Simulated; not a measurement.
# WH7OCl at 2 levels of theory: results, times and hardware

WH7OCl has 10 atoms, and is taken here as neutral and with spin multiplicity 1. A geometry optimisation at the PBE0/def2-mTZVP level (103 basis functions) took 94 s, on 2 threads of an Arm Neoverse V1.

Neighbour distances at the start: W–O 1.90 Å, W–H 1.68 to 1.69 Å, Cl–H 1.33 Å, O–H 0.97 Å. No bond of normal length joins WH6O and HCl, which come within 2.21 Å. Geometry optimisation, computed with an electronic-structure code. Settings: def2-mTZVP (103 functions); core potential. PBE0 took 94 s on 2 threads of an Arm Neoverse V1. Result: energy −606.44581 hartree, dipole 2.21 D.

Neighbour distances at the start: W–O 1.93 Å, W–H 1.67 to 1.71 Å, Cl–H 1.34 Å, O–H 0.98 Å. No bond of normal length joins WH6O and HCl, which come within 2.21 Å. Geometry optimisation, run with an electronic-structure code. Settings: def2-SVP (99 functions); core potential. PBE took 57 s on 2 threads of an Arm Neoverse V1. Result: energy −606.23424 hartree, dipole 2.51 D.

The PBE0/def2-mTZVP run was launched with `dft run input.yaml --threads 2 --pin off --max-ram 3072MiB --backend cpu --events-out ev --progress --plain --runs-dir out`.

Times are wall-clock times, each measured once on a shared host, where other jobs can slow it. The times of the program are those of a development build of December 2026. Unless noted, its times include a search for a lower state from other starts. The results hold for the settings shown, and need not be converged.
